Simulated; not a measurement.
ZnSi2H4 at 3 levels of theory: results, times and hardware

ZnSi2H4 (SMILES [SiH][Zn][SiH3]) has 7 atoms, and is taken here as neutral and with spin multiplicity 3, which need not be its ground state. A run at the CCSD(T)/def2-TZVP level (146 basis functions) took 1.8 min, on 1 thread of an AMD EPYC 9R45 (Zen 5). Every run below took under five minutes.

Neighbour distances: Zn–Si 2.38 to 2.46 Å, Si–H 1.47 to 1.49 Å. Single points, run with an electronic-structure code. Settings: unrestricted. Each one ran with 1 thread of an AMD EPYC 9R45 (Zen 5).

Method     Basis                    Energy (hartree)  Wall time  Notes
r²SCAN-D4  def2-SVP (87 functions)  −2360.17728       2.1 s      no search from other starts
HF         STO-3G (40 functions)    −2330.95926       6.0 s

No ratio is drawn from the two times, since the runs differ in settings. ⟨S²⟩ of the unrestricted determinant reaches 3.64, against 2.00 for a pure spin state.

Another geometry was used too. Neighbour distances: Zn–Si 2.31 to 2.35 Å, Si–H 1.49 to 1.50 Å. Single point, run with an electronic-structure code. Settings: def2-TZVP (146 functions); unrestricted. CCSD(T) (15 frozen orbitals) took 1.8 min on 1 thread of an AMD EPYC 9R45 (Zen 5). Result: energy −2358.80753 hartree, correlation energy −0.85655 hartree.

The CCSD(T)/def2-TZVP run was launched with:
    dft run input.yaml --threads 1 --pin off --max-ram 2610MiB --events-out events.jsonl --progress --plain --runs-dir runs

Each time is the wall time of a single run on a shared host, where other jobs can slow it. The program was a development build of December 2026, and later builds may differ in speed. Unless noted, its times include a search for a lower state from other starts. The results hold for the settings shown, and need not be converged.
